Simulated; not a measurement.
# C4H15GeNSi: results and run times by method

C4H15GeNSi (SMILES CC[N]([GeH3])[SiH](C)C) has 22 atoms, and is taken here as neutral and with spin multiplicity 1. A run at the CCSD(T)/def2-TZVPP level (455 basis functions) finished in 33 s, on one NVIDIA H100 GPU and 5 threads of an AMD EPYC 7R13 (Zen 3). Every run below took under a minute.

Neighbour distances include: Ge–N 1.84 Å, Si–N 1.73 Å, Si–C 1.87 Å, C–N 1.46 Å. Single points, computed with an electronic-structure code. Each one ran with one NVIDIA H100 GPU and 5 threads of an AMD EPYC 7R13 (Zen 3).

| Method | Basis | Energy (hartree) | Correlation energy (hartree) | HOMO–LUMO gap (eV) | Dipole (D) | Wall time | Notes |
| --- | --- | --- | --- | --- | --- | --- | --- |
| LDA | def2-TZVPP (455 functions) | −2576.51474 | – | 4.92 | – | 26 s |  |
| BLYP-D4 | def2-TZVPP (455 functions) | −2582.79731 | – | 5.07 | – | 13 s |  |
| B97M-V | def2-TZVPP (455 functions) | −2582.38154 | – | 5.62 | – | 22 s |  |
| r²SCAN-D4 | def2-TZVPP (455 functions) | −2582.67673 | – | 5.72 | 0.36 | 20 s | also forces |
| BHLYP-D4 | def2-TZVPP (455 functions) | −2582.70800 | – | 9.15 | – | 56 s |  |
| HSE06-D4 | def2-TZVPP (455 functions) | −2582.18442 | – | 6.43 | – | 16 s |  |
| PBE0-D4 | def2-TZVPP (455 functions) | −2582.20553 | – | 7.20 | – | 24 s |  |
| PBE-QIDH | def2-TZVPP (455 functions) | −2581.75584 | – | – | – | 11 s | 19 frozen orbitals |
| MP2 | def2-QZVPP (894 functions) | −2580.80221 | −1.64631 | – | – | 11 s | 19 frozen orbitals |
| RPA@PBE | def2-TZVPP (455 functions) | −2581.21512 | −2.21618 | – | – | 14 s | 19 frozen orbitals |
| CCSD(T) | def2-TZVPP (455 functions) | −2580.53958 | −1.44545 | – | – | 33 s | 19 frozen orbitals |

No ratio to LDA/def2-TZVPP is drawn for the higher levels, because of different settings or a GPU on a shared host. A busy host probably lengthened several of these runs.

The CCSD(T)/def2-TZVPP run was launched with `dft run in.yaml --threads 5 --pin off --events-out ev --progress --plain --max-ram 66560MiB --backend cuda --devices 0, --max-vram 37GiB`.

Each time is the wall time of a single run on a host shared with other jobs, which makes it rough. Other jobs may have used the GPU too. The program was a development build of December 2026, and later builds may differ in speed. Unless noted, its times include a search for a lower state from other starts. The results hold for the settings shown, and need not be converged.
